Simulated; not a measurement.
# Timings for MgSiH3O: PBE, CCSD(T) and more

MgSiH3O has 6 atoms, and is taken here as neutral and with spin multiplicity 2. A run at the CCSD(T)/def2-TZVPP level (147 basis functions) took 1.9 min, on 2 threads of an Arm Neoverse V2. Every run below took under five minutes.

Neighbour distances: Mg–Si 2.63 Å, Mg–H 1.73 Å, O–H 0.96 Å. No bond of normal length joins MgSiH and H2O, which come within 2.22 Å. Single points, computed with an electronic-structure code. Settings: def2-TZVPP (147 functions); unrestricted. Hardware for each run: 2 threads of an Arm Neoverse V2.
- PBE-D4: 7.5 s; energy −566.19117 hartree
- r²SCAN-D4: 20 s; energy −566.44508 hartree
- B3LYP-D4: 6.0 s; energy −566.59273 hartree
- PBE0-D4: 6.0 s; energy −566.23414 hartree
- ωB97M-V: 18 s; energy −566.47649 hartree
- CCSD(T) (7 frozen orbitals): 1.9 min; energy −565.70262 hartree, correlation energy −0.59937 hartree

No ratio to PBE-D4 is drawn for the higher levels, because of different settings or searches for a lower state.

The CCSD(T) run was launched with `dft run in.yaml --threads 2 --pin off --events-out ev --progress --plain --max-ram 4352MiB`.

Each time is the wall time of a single run on a shared host, where other jobs can slow it. The program was a development build of December 2026, and later builds may differ in speed. Unless noted, its times include a search for a lower state from other starts. Results belong to these settings; their convergence is not shown here.
